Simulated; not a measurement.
Timings for C2H3FInNa: r²SCAN, CCSD(T) and more

C2H3FInNa has 8 atoms, and is taken here as neutral and with spin multiplicity 1. A run at the CCSD(T)/def2-SVP level (98 basis functions) finished in 13 s, on 2 threads of an Arm Neoverse V1. Every run below took under a minute.

Neighbour distances include: Na–In 3.26 Å, In–F 2.17 Å, In–C 2.44 Å, Na–F 2.02 Å. Single points, computed with an electronic-structure code. Settings: core potential. Hardware for each run: 2 threads of an Arm Neoverse V1.

Method   Basis                       Energy (hartree)  Correlation energy (hartree)  HOMO–LUMO gap (eV)  Dipole (D)  Wall time  Notes
PBE0     def2-TZVPD (232 functions)  −530.12312        –                             4.09                5.67        11 s       also forces
MP2      def2-TZVPP (217 functions)  −529.14947        −1.03902                      –                   –           6.3 s      8 frozen orbitals
CCSD(T)  def2-SVP (98 functions)     −528.43409        −0.59648                      –                   –           13 s       8 frozen orbitals

No ratio to PBE0/def2-TZVPD is drawn for MP2/def2-TZVPP or CCSD(T)/def2-SVP, since the runs differ in settings.

Another geometry was used too. Neighbour distances include: Na–In 3.17 Å, In–F 2.36 Å, In–C 2.49 Å, Na–F 1.83 Å. Single point, run with an electronic-structure code. Settings: def2-SVP (98 functions); no search from other starts; core potential. r²SCAN-D4 took 2.2 s on 2 threads of an Arm Neoverse V1. Result: energy −530.08116 hartree.

The CCSD(T)/def2-SVP run was launched with:
    dft run input.yaml --threads 2 --pin off --max-ram 4350MiB --events-out events.jsonl --progress --plain --runs-dir runs

Times are wall-clock times, each measured once on a shared host, where other jobs can slow it. The program was a development build of December 2026, and later builds may differ in speed. Unless noted, its times include a search for a lower state from other starts. Results belong to these settings; their convergence is not shown here.
